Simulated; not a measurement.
# How long does CCSD(T) take for WNH3SO2?

WNH3SO2 (SMILES [NH2][W](=[O])([OH])=[S]) has 8 atoms, and is taken here as neutral and with spin multiplicity 1. A run at the CCSD(T)/def2-TZVPP level (233 basis functions) finished in 3.6 min, on 4 threads of an Arm Neoverse V2. Every run below took under five minutes.

Neighbour distances include: W–S 2.14 Å, W–O 1.70 to 1.89 Å, W–N 1.93 Å, O–H 0.96 Å. Single points, run with an electronic-structure code. Settings: core potential. Each one ran with 4 threads of an Arm Neoverse V2.

| Method | Basis | Energy (hartree) | Correlation energy (hartree) | HOMO–LUMO gap (eV) | Dipole (D) | Wall time | Notes |
| --- | --- | --- | --- | --- | --- | --- | --- |
| BLYP-D4 | def2-TZVPP (233 functions) | −672.58755 | – | 3.34 | – | 2.2 s |  |
| revPBE-D4 | def2-TZVPP (233 functions) | −672.57132 | – | 3.38 | – | 1.9 s |  |
| B97M-V | def2-TZVPP (233 functions) | −672.44744 | – | 3.86 | – | 9.0 s |  |
| r²SCAN-D4 | def2-TZVPP (233 functions) | −672.52437 | – | 3.73 | 4.07 | 5.5 s | also forces |
| BHLYP-D4 | def2-TZVPP (233 functions) | −672.34240 | – | 7.30 | – | 3.4 s |  |
| HSE06-D4 | def2-TZVPP (233 functions) | −672.21433 | – | 4.56 | – | 3.6 s |  |
| PBE0-D4 | def2-TZVPP (233 functions) | −672.23137 | – | 5.33 | – | 3.2 s |  |
| B2PLYP | def2-TZVPP (233 functions) | −672.23183 | – | – | – | 6.0 s | 8 frozen orbitals |
| MP2 | def2-QZVPP (412 functions) | −671.63457 | −1.51389 | – | – | 16 s | 8 frozen orbitals |
| RPA@PBE | def2-TZVPP (233 functions) | −672.01877 | −2.00533 | – | – | 6.5 s | 8 frozen orbitals |
| CCSD(T) | def2-TZVPP (233 functions) | −671.51411 | −1.41520 | – | – | 3.6 min | 8 frozen orbitals |

With matching settings and hardware, B2PLYP/def2-TZVPP took about 2.7 times as long as BLYP-D4/def2-TZVPP, RPA@PBE/def2-TZVPP about 2.9 times and CCSD(T)/def2-TZVPP about 97 times. No ratio to BLYP-D4/def2-TZVPP is drawn for r²SCAN-D4/def2-TZVPP or MP2/def2-QZVPP, since the runs differ in settings.

The CCSD(T)/def2-TZVPP run was launched with `dft run in.yaml --threads 4 --pin off --events-out ev --progress --plain --max-ram 10444MiB`.

Times are wall-clock times, each measured once on a shared host, where other jobs can slow it. The times of the program are those of a development build of December 2026. Unless noted, its times include a search for a lower state from other starts. Results belong to these settings; their convergence is not shown here.
